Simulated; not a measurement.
# CH3BO2Zn: results and run times by method

CH3BO2Zn (SMILES O[B]1O[CH2][Zn]1) has 8 atoms, and is taken here as neutral and with spin multiplicity 1. A run at the CCSD(T)/def2-TZVPP level (230 basis functions) took 71 s, on 4 threads of an Intel Xeon Platinum 8488C (Sapphire Rapids). Every run below took under five minutes.

Neighbour distances include: Zn–C 2.06 Å, Zn–B 2.12 Å, C–O 1.44 Å, B–O 1.35 to 1.36 Å. Single points, run with an electronic-structure code. Each run used 4 threads of an Intel Xeon Platinum 8488C (Sapphire Rapids).

| Method | Basis | Energy (hartree) | Correlation energy (hartree) | HOMO–LUMO gap (eV) | Dipole (D) | Wall time | Notes |
| --- | --- | --- | --- | --- | --- | --- | --- |
| BLYP-D4 | def2-TZVPP (230 functions) | −1994.75964 | – | 2.31 | – | 1.4 s |  |
| revPBE-D4 | def2-TZVPP (230 functions) | −1994.53911 | – | 2.40 | – | 1.4 s |  |
| B97M-V | def2-TZVPP (230 functions) | −1994.31481 | – | 2.56 | – | 4.5 s |  |
| r²SCAN-D4 | def2-TZVPP (230 functions) | −1994.58047 | – | 2.72 | 2.33 | 2.8 s | also forces |
| CAM-B3LYP-D4 | def2-TZVPP (230 functions) | −1994.73321 | – | 6.18 | – | 2.4 s |  |
| HSE06-D4 | def2-TZVPP (230 functions) | −1994.20424 | – | 3.34 | – | 2.2 s |  |
| PBE0-D4 | def2-TZVPP (230 functions) | −1994.21634 | – | 4.09 | – | 1.9 s |  |
| B2PLYP | def2-TZVPP (230 functions) | −1994.26932 | – | – | – | 3.7 s | 13 frozen orbitals |
| MP2 | def2-QZVPP (418 functions) | −1993.29762 | −1.33902 | – | – | 15 s | 13 frozen orbitals |
| RPA@PBE | def2-TZVPP (230 functions) | −1993.61367 | −1.79181 | – | – | 3.4 s | 13 frozen orbitals |
| CCSD(T) | def2-TZVPP (230 functions) | −1993.17003 | −1.26274 | – | – | 71 s | 13 frozen orbitals |

At the same numerical settings on the same kind of machine, B2PLYP/def2-TZVPP took about 2.5 times as long as BLYP-D4/def2-TZVPP, RPA@PBE/def2-TZVPP about 2.3 times and CCSD(T)/def2-TZVPP about 49 times. No ratio to BLYP-D4/def2-TZVPP is drawn for r²SCAN-D4/def2-TZVPP or MP2/def2-QZVPP, since the runs differ in settings.

The CCSD(T)/def2-TZVPP run was launched with `dft run in.yaml --threads 4 --pin off --events-out ev --progress --plain --max-ram 10444MiB`.

Each time is the wall time of a single run on a shared host, where other jobs can slow it. The times of the program are those of a development build of December 2026. Unless noted, its times include a search for a lower state from other starts. Results belong to these settings; their convergence is not shown here.
